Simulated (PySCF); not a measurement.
# What revPBE and CAM-B3LYP cost for RaPH3

RaPH3 has 5 atoms, and is taken here with a charge of +2 and with spin multiplicity 1. A run at the CAM-B3LYP level (73 basis functions) needed 1.8 s in PySCF, on 2 threads of an Arm Neoverse V2, building on an earlier run.

Neighbour distances: Ra–P 3.38 Å, P–H 1.42 Å. Single points with forces, run with PySCF 2.14.0. Settings: Ra CRENBL with ECP78, P def2-SVP, H def2-SVP (73 functions); density fitting; started from an earlier run. Hardware for each run: 2 threads of an Arm Neoverse V2.
- revPBE: 1.6 s; energy −366.55403 hartree, HOMO–LUMO gap 4.56 eV
- CAM-B3LYP: 1.8 s; energy −366.55695 hartree, HOMO–LUMO gap 8.19 eV

No cost ratio is given, because of a start from an earlier run.

The CAM-B3LYP run was launched with `OMP_NUM_THREADS=2 python run.py`.

Each time is the wall time of a single run on a shared host, where other jobs can slow it. The results hold for the settings shown, and need not be converged.
